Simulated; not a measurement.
# Timings for InIClF: r²SCAN and BHLYP

InIClF (SMILES [F][In]([Cl])[I]) has 4 atoms, and is taken here as neutral and with spin multiplicity 1. A geometry optimisation at the BHLYP/def2-SVP level (84 basis functions) took 22 s, on 1 thread of an Arm Neoverse V1.

Neighbour distances at the start: In–I 2.73 Å, In–Cl 2.41 Å, In–F 2.15 Å. Geometry optimisation, computed with an electronic-structure code. Settings: def2-SVP (84 functions); no search from other starts; core potential. BHLYP took 22 s on 1 thread of an Arm Neoverse V1. Result: energy −1047.61390 hartree, dipole 1.91 D.

Neighbour distances at the start: In–I 2.66 Å, In–Cl 2.35 Å, In–F 1.97 Å. Geometry optimisation, computed with an electronic-structure code. Settings: def2-TZVP (168 functions); core potential. r²SCAN-D4 took 69 s on 1 thread of an Arm Neoverse V2. Result: energy −1048.20404 hartree, dipole 1.98 D.

The BHLYP/def2-SVP run was launched with `dft run input.yaml --threads 1 --pin off --max-ram 2048MiB --backend cpu --events-out ev --progress --plain --runs-dir out`.

Each time is the wall time of a single run on a host shared with other jobs, which makes it rough. The program was a development build of December 2026, and later builds may differ in speed. Unless noted, its times include a search for a lower state from other starts. The results hold for the settings shown, and need not be converged.
